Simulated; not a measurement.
What PBE and PBE0 cost for In5Sn

In5Sn has 6 atoms, and is taken here with a charge of −1 and with spin multiplicity 1. A run at the PBE0-D4/def2-TZVP level (300 basis functions) finished in 18 s, on 4 threads of an Arm Neoverse V1. Every run below took under a minute.

Neighbour distances: In–Sn 2.82 to 2.98 Å, In–In 2.90 to 3.51 Å. Single points, run with an electronic-structure code. Settings: def2-TZVP (300 functions); no search from other starts; core potential. Each one ran with 4 threads of an Arm Neoverse V1.

Method   Energy (hartree)  HOMO–LUMO gap (eV)  Wall time  Notes
PBE-D4   −1165.30237       0.55                8.0 s      started from an earlier run
PBE0-D4  −1165.27152       1.52                18 s
ωB97M-V  −1164.91135       4.17                57 s       started from an earlier run

No ratio to PBE-D4 is drawn for PBE0-D4 or ωB97M-V, because of different settings or a start from an earlier run.

The PBE0-D4 run was launched with:
    dft run in.yaml --threads 4 --pin off --events-out ev --progress --plain --max-ram 6963MiB

Times are wall-clock times, each measured once on a host shared with other jobs, which makes it rough. The program was a development build of December 2026, and later builds may differ in speed. The results hold for the settings shown, and need not be converged.
